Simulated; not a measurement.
# How long does CCSD(T) take for WTe2?

WTe2 has 3 atoms, and is taken here as neutral and with spin multiplicity 1. A run at the CCSD(T)/def2-TZVPP level (156 basis functions) needed 98 s, on 2 threads of an AMD EPYC 9R14 (Zen 4), building on an earlier run. Every run below took under five minutes.

Neighbour distances: W–Te 2.41 Å. Single points, computed with an electronic-structure code. Settings: no search from other starts; core potential; started from an earlier run. Hardware for each run: 2 threads of an AMD EPYC 9R14 (Zen 4).

| Method | Basis | Energy (hartree) | Correlation energy (hartree) | HOMO–LUMO gap (eV) | Dipole (D) | Wall time | Notes |
| --- | --- | --- | --- | --- | --- | --- | --- |
| LDA | def2-TZVP (140 functions) | −602.27280 | – | 0.24 | – | 0.90 s |  |
| revPBE-D4 | def2-TZVP (140 functions) | −603.31445 | – | 0.30 | – | 1.6 s |  |
| B97M-V | def2-TZVP (140 functions) | −603.09478 | – | 0.46 | – | 6.0 s |  |
| r²SCAN-D4 | def2-TZVP (140 functions) | −603.37609 | – | 0.53 | 1.85 | 3.8 s | also forces |
| B3LYP-D4 | def2-TZVP (140 functions) | −603.33882 | – | 1.75 | – | 2.3 s |  |
| PBE0-D4 | def2-TZVP (140 functions) | −603.14123 | – | 2.12 | – | 2.4 s |  |
| ωB97M-V | def2-TZVP (140 functions) | −602.96381 | – | 6.40 | – | 22 s |  |
| B2PLYP | def2-TZVP (140 functions) | −602.65686 | – | – | – | 4.9 s | 8 frozen orbitals |
| MP2 | def2-TZVP (140 functions) | −601.67545 | −1.32174 | – | – | 12 s | 8 frozen orbitals |
| RPA@PBE | def2-TZVP (140 functions) | −601.98255 | −1.69599 | – | – | 13 s | 8 frozen orbitals |
| CCSD(T) | def2-TZVPP (156 functions) | −601.72581 | −1.36908 | – | – | 98 s | 8 frozen orbitals |

No ratio to LDA/def2-TZVP is drawn for the higher levels, because of different settings or a start from an earlier run. The T1 diagnostic reaches 0.094, so coupled cluster is less dependable here than usual.

The CCSD(T)/def2-TZVPP run was launched with `dft run in.yaml --threads 2 --pin off --events-out ev --progress --plain --max-ram 4352MiB`.

Times are wall-clock times, each measured once on a shared host, where other jobs can slow it. The program was a development build of December 2026, and later builds may differ in speed. The results hold for the settings shown, and need not be converged.
